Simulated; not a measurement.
CsHg3 at 2 levels of theory: results, times and hardware

The system is a crystal of composition CsHg3. A relaxation of cell and atoms at the r²SCAN level (4 atoms, 10×10×10 k mesh) finished in 74 s, on 1 thread of an Intel Xeon 6975P-C (Granite Rapids). Every run below took under five minutes.

Starting cell: 4 atoms, space group Pm-3m, edges of 5.281 Å, angles of 90°, 36.81 Å³ per atom. Relaxations of cell and atoms, run with an electronic-structure code. Settings: a 10×10×10 k mesh; no spin polarisation.

Method  Basis        Relaxed volume (Å³/atom)  Gap (eV)  Wall time  Hardware
PBE     PAW, 420 eV  39.87                     none      84 s       1 thread, Arm Neoverse V2
r²SCAN  PAW, 500 eV  36.54                     none      74 s       1 thread, Intel Xeon 6975P-C (Granite Rapids)

No ratio is drawn from the two times, since the runs differ in hardware and settings.

The r²SCAN run was launched with:
    dft run input.yaml --threads 1 --pin off --max-ram 3072MiB --backend cpu --events-out ev --progress --plain --runs-dir out

Times are wall-clock times, each measured once on a shared host, where other jobs can slow it. The times of the program are those of a development build of December 2026. Results belong to these settings; their convergence is not shown here.
